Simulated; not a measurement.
# What HF and r²SCAN cost for CH6NSi

CH6NSi (SMILES N[CH][SiH3]) has 9 atoms, and is taken here as neutral and with spin multiplicity 2. A run at the r²SCAN-D4/def2-SVP level (76 basis functions) took 2.1 s, on 1 thread of an Intel Xeon 6975P-C (Granite Rapids). Every run below took under ten seconds.

Neighbour distances include: Si–C 1.84 Å, C–N 1.38 Å, Si–H 1.46 to 1.47 Å, N–H 1.01 Å. Single points, computed with an electronic-structure code. Settings: unrestricted. Each one ran with 1 thread of an Intel Xeon 6975P-C (Granite Rapids).

| Method | Basis | Energy (hartree) | Wall time | Notes |
| --- | --- | --- | --- | --- |
| r²SCAN-D4 | def2-SVP (76 functions) | −385.65157 | 2.1 s | no search from other starts |
| HF | STO-3G (25 functions) | −380.17642 | 0.14 s |  |

No cost ratio is given, since the runs differ in settings.

The r²SCAN-D4/def2-SVP run was launched with `dft run input.yaml --threads 1 --pin off --max-ram 2610MiB --events-out events.jsonl --progress --plain --runs-dir runs`.

Each time is the wall time of a single run on a host shared with other jobs, which makes it rough. The times of the program are those of a development build of December 2026. Unless noted, its times include a search for a lower state from other starts. The results hold for the settings shown, and need not be converged.
